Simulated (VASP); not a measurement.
# How long does r²SCAN take for HfB2O5?

The system is a periodic cell of composition HfB2O5. A run at the r²SCAN level (32 atoms, 5×3×3 k mesh) needed 42 min in VASP, with 1 MPI rank on an AMD EPYC 9R14 (Zen 4).

Cell: 32 atoms, space group P2_1/c, edges of 4.373, 6.889 and 8.959 Å, angles of 90°, 90.6° and 90°, 8.43 Å³ per atom. Single points with forces, stress and field gradients, computed with VASP 6.6.1. Settings: plane waves to 520 eV with PAW (B, Hf_pv, O); a 5×3×3 k mesh; no spin polarisation. Each run used 1 MPI rank on an AMD EPYC 9R14 (Zen 4).

| Method | Gap (eV) | Pressure (GPa) | Largest force (eV/Å) | Wall time |
| --- | --- | --- | --- | --- |
| PBE | 4.53 | 6.6 | 0.178 | 14 min |
| r²SCAN | 5.04 | 0.4 | 0.024 | 42 min |

No cost ratio is given, because of possibly different loads on the hosts. From PBE to r²SCAN the gap goes from 4.53 to 5.04 eV. The time of r²SCAN includes a first step with PBE, which took 10 min. A busy host probably lengthened the run of PBE.

Each step of the r²SCAN run was launched with `mpirun -np 1 vasp_std > vasp.out`.

Each time is the wall time of a single run on a host shared with other jobs, which makes it rough. Gaps are read on the k mesh, which can miss the band edges. The results hold for the settings shown, and need not be converged.
